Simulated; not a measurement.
# C2H8AlFSi at 11 levels of theory: results, times and hardware

C2H8AlFSi (SMILES C[CH]([SiH3])[AlH][F]) has 13 atoms, and is taken here as neutral and with spin multiplicity 1. A run at the CCSD(T)/def2-TZVPP level (289 basis functions) took 4.1 min, on 4 threads of an Arm Neoverse V2. Every run below took under five minutes.

Neighbour distances include: Al–F 1.65 Å, Si–C 1.87 Å, Al–C 1.94 Å, C–C 1.54 Å. Single points, computed with an electronic-structure code. Each one ran with 4 threads of an Arm Neoverse V2.

| Method | Basis | Energy (hartree) | Correlation energy (hartree) | HOMO–LUMO gap (eV) | Dipole (D) | Wall time | Notes |
| --- | --- | --- | --- | --- | --- | --- | --- |
| LDA | def2-TZVPP (289 functions) | −709.31477 | – | 4.57 | – | 1.6 s |  |
| BLYP-D4 | def2-TZVPP (289 functions) | −712.91252 | – | 4.74 | – | 2.5 s |  |
| B97M-V | def2-TZVPP (289 functions) | −712.79168 | – | 5.21 | – | 12 s |  |
| r²SCAN-D4 | def2-TZVPP (289 functions) | −712.80969 | – | 5.30 | 1.68 | 6.5 s | also forces |
| HSE06-D4 | def2-TZVPP (289 functions) | −712.50307 | – | 5.96 | – | 4.4 s |  |
| PBE0-D4 | def2-TZVPP (289 functions) | −712.52595 | – | 6.73 | – | 4.0 s |  |
| r²SCANh-D4 | def2-TZVPP (289 functions) | −712.79886 | – | 6.01 | – | 7.0 s |  |
| B2PLYP | def2-TZVPP (289 functions) | −712.58542 | – | – | – | 7.5 s | 13 frozen orbitals |
| MP2 | def2-QZVPP (551 functions) | −711.75059 | −0.87446 | – | – | 32 s | 13 frozen orbitals |
| RPA@PBE | def2-TZVPP (289 functions) | −712.17224 | −1.38411 | – | – | 7.5 s | 13 frozen orbitals |
| CCSD(T) | def2-TZVPP (289 functions) | −711.74522 | −0.89427 | – | – | 4.1 min | 13 frozen orbitals |

On like hardware and at like settings, B2PLYP/def2-TZVPP took about 4.7 times as long as LDA/def2-TZVPP, RPA@PBE/def2-TZVPP about 4.7 times and CCSD(T)/def2-TZVPP about 150 times. No ratio to LDA/def2-TZVPP is drawn for r²SCAN-D4/def2-TZVPP or MP2/def2-QZVPP, since the runs differ in settings.

The CCSD(T)/def2-TZVPP run was launched with `dft run in.yaml --threads 4 --pin off --events-out ev --progress --plain --max-ram 10444MiB`.

Each time is the wall time of a single run on a host shared with other jobs, which makes it rough. The times of the program are those of a development build of December 2026. Unless noted, its times include a search for a lower state from other starts. The results hold for the settings shown, and need not be converged.
